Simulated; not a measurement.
# C4H5AlN2 at 2 levels of theory: results, times and hardware

C4H5AlN2 has 12 atoms, and is taken here as neutral and with spin multiplicity 1. A run at the CCSD(T)/def2-SVP level (127 basis functions) needed 18 s, on 2 threads of an Intel Xeon Platinum 8375C (Ice Lake). Every run below took under a minute.

Neighbour distances include: Al–N 2.14 Å, Al–C 1.93 to 2.29 Å, C–N 1.17 to 1.19 Å, C–C 1.40 to 1.43 Å. Single points, run with an electronic-structure code. Each run used 2 threads of an Intel Xeon Platinum 8375C (Ice Lake).

| Method | Basis | Energy (hartree) | Correlation energy (hartree) | Wall time | Notes |
| --- | --- | --- | --- | --- | --- |
| MP2 | def2-TZVPP (298 functions) | −506.37557 | −1.10001 | 13 s | 11 frozen orbitals |
| CCSD(T) | def2-SVP (127 functions) | −505.87022 | −0.98425 | 18 s | 11 frozen orbitals |

No ratio is drawn from the two times, since the runs differ in settings.

The CCSD(T)/def2-SVP run was launched with `dft run input.yaml --threads 2 --pin off --max-ram 5220MiB --events-out events.jsonl --progress --plain --runs-dir runs`.

Times are wall-clock times, each measured once on a host shared with other jobs, which makes it rough. The program was a development build of December 2026, and later builds may differ in speed. Unless noted, its times include a search for a lower state from other starts. The results hold for the settings shown, and need not be converged.
